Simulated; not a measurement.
# What r²SCAN and CCSD(T) cost for C3H8O3Si2

C3H8O3Si2 (SMILES O=C1OCC([SiH3])([SiH3])O1) has 16 atoms, and is taken here as neutral and with spin multiplicity 1. A run at the CCSD(T)/def2-SVP level (160 basis functions) took 2.3 min, on 2 threads of an Intel Xeon at 2.5 GHz (Skylake/Cascade Lake). Every run below took under five minutes.

Neighbour distances include: Si–C 1.91 to 1.92 Å, C–O 1.19 to 1.47 Å, C–C 1.54 Å, Si–H 1.49 Å. Single points, computed with an electronic-structure code. Each one ran with 2 threads of an Intel Xeon at 2.5 GHz (Skylake/Cascade Lake).

| Method | Basis | Energy (hartree) | Correlation energy (hartree) | Wall time | Notes |
| --- | --- | --- | --- | --- | --- |
| MP2 | def2-TZVPP (382 functions) | −922.29162 | −1.42311 | 60 s | 16 frozen orbitals |
| CCSD(T) | def2-SVP (160 functions) | −921.50050 | −1.24183 | 2.3 min | 16 frozen orbitals |

No cost ratio is given, since the runs differ in settings.

Another geometry was used too. Neighbour distances include: Si–C 1.92 Å, C–O 1.19 to 1.46 Å, C–C 1.54 Å, Si–H 1.46 Å. Single point, computed with an electronic-structure code. Settings: def2-SVP (160 functions); no search from other starts. r²SCAN-D4 took 8.1 s on 2 threads of an Intel Xeon at 2.5 GHz (Skylake/Cascade Lake). Result: energy −923.10517 hartree, HOMO–LUMO gap 6.29 eV.

The CCSD(T)/def2-SVP run was launched with `dft run input.yaml --threads 2 --pin off --max-ram 5220MiB --events-out events.jsonl --progress --plain --runs-dir runs`.

Each time is the wall time of a single run on a host shared with other jobs, which makes it rough. The program was a development build of December 2026, and later builds may differ in speed. Unless noted, its times include a search for a lower state from other starts. The results hold for the settings shown, and need not be converged.
